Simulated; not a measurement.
# SnC62 at 2 levels of theory: results, times and hardware

The system is a supercell of composition SnC62. A run at the HSE06 level (63 atoms, 1×1×1 shifted k mesh) finished in 37 s, on one NVIDIA H100 GPU and 4 threads of an AMD EPYC 7R13 (Zen 3). Every run below took under a minute.

Cell: 63 atoms, edges of 7.108 Å, angles of 90°, 5.70 Å³ per atom. Single point with forces, populations and analysis of states, computed with an electronic-structure code. Settings: plane waves to 420 eV with PAW; a 1×1×1 shifted k mesh; no spin polarisation; symmetry off. HSE06 took 37 s on one NVIDIA H100 GPU and 4 threads of an AMD EPYC 7R13 (Zen 3). Result: largest force 0.156 eV/Å.

At one k point in this cell, the results of HSE06 may be off.

Starting cell: 63 atoms, edges of 7.108 Å, angles of 90°, 5.70 Å³ per atom. Its atoms' positions may differ from those above. Relaxation of the atoms, run with an electronic-structure code. Further output: populations. Settings: plane waves to 420 eV with PAW; a 1×1×1 shifted k mesh; no spin polarisation; symmetry off. PBEsol took 15 s on one NVIDIA H100 GPU and 4 threads of an AMD EPYC 7R13 (Zen 3). Result: no gap.

The HSE06 run was launched with `dft run in.yaml --threads 4 --pin off --max-ram 61750MiB --runs-dir r --events-out ev --progress --plain --backend cuda --devices 0, --max-vram 37GiB`.

Times are wall-clock times, each measured once on a shared host, where other jobs can slow it. Other jobs may have used the GPU too. The times of the program are those of a development build of December 2026. The 1×1×1 mesh is coarse, and a denser one would cost more. The results hold for the settings shown, and need not be converged.
